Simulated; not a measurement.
# Timings for C5H6ClF3: r²SCAN, CCSD(T) and more

C5H6ClF3 (SMILES FC(F)(F)C1CCC1Cl) has 15 atoms, and is taken here as neutral and with spin multiplicity 1. A run at the CCSD(T)/def2-SVP level (160 basis functions) took 3.4 min, on 2 threads of an Intel Xeon at 2.5 GHz (Skylake/Cascade Lake). Every run below took under five minutes.

Neighbour distances: C–Cl 1.77 Å, C–F 1.33 to 1.34 Å, C–C 1.50 to 1.54 Å, C–H 1.10 Å. Single points, run with an electronic-structure code. Each run used 2 threads of an Intel Xeon at 2.5 GHz (Skylake/Cascade Lake).
- MP2 (def2-TZVPP, 374 functions; 13 frozen orbitals): 53 s; energy −952.61771 hartree, correlation energy −1.75671 hartree
- CCSD(T) (def2-SVP, 160 functions; 13 frozen orbitals): 3.4 min; energy −951.57744 hartree, correlation energy −1.46070 hartree

No ratio is drawn from the two times, since the runs differ in settings.

Another geometry was used too. Neighbour distances: C–Cl 1.77 Å, C–F 1.34 Å, C–C 1.51 to 1.54 Å, C–H 1.09 Å. Single point, run with an electronic-structure code. Settings: def2-SVP (160 functions); no search from other starts. r²SCAN-D4 took 8.4 s on 2 threads of an Intel Xeon at 2.5 GHz (Skylake/Cascade Lake). Result: energy −953.08586 hartree, HOMO–LUMO gap 7.25 eV.

The CCSD(T)/def2-SVP run was launched with `dft run input.yaml --threads 2 --pin off --max-ram 5220MiB --events-out events.jsonl --progress --plain --runs-dir runs`.

Each time is the wall time of a single run on a host shared with other jobs, which makes it rough. The program was a development build of December 2026, and later builds may differ in speed. Unless noted, its times include a search for a lower state from other starts. Results belong to these settings; their convergence is not shown here.
